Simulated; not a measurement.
# How long does PBE0 take for C3H9Cl2Ta?

C3H9Cl2Ta has 15 atoms, and is taken here as neutral and with spin multiplicity 3, which need not be its ground state. A run at the PBE0-D4/def2-TZVP level (261 basis functions) needed 41 s, on 4 threads of an Arm Neoverse V1. Every run below took under a minute.

Neighbour distances: Ta–Cl 2.34 Å, Ta–C 2.14 Å, C–H 1.10 to 1.11 Å. Single points, run with an electronic-structure code. Settings: def2-TZVP (261 functions); unrestricted; no search from other starts; core potential. Hardware for each run: 4 threads of an Arm Neoverse V1.
- PBE-D4 (started from an earlier run): 20 s; energy −1096.71919 hartree
- r²SCAN-D4 (started from an earlier run): 49 s; energy −1097.12648 hartree
- PBE0-D4: 41 s; energy −1096.76270 hartree

No ratio to PBE-D4 is drawn for r²SCAN-D4 or PBE0-D4, because of different settings or a start from an earlier run.

The PBE0-D4 run was launched with `dft run in.yaml --threads 4 --pin off --events-out ev --progress --plain --max-ram 4787MiB`.

Each time is the wall time of a single run on a shared host, where other jobs can slow it. The program was a development build of December 2026, and later builds may differ in speed. The results hold for the settings shown, and need not be converged.
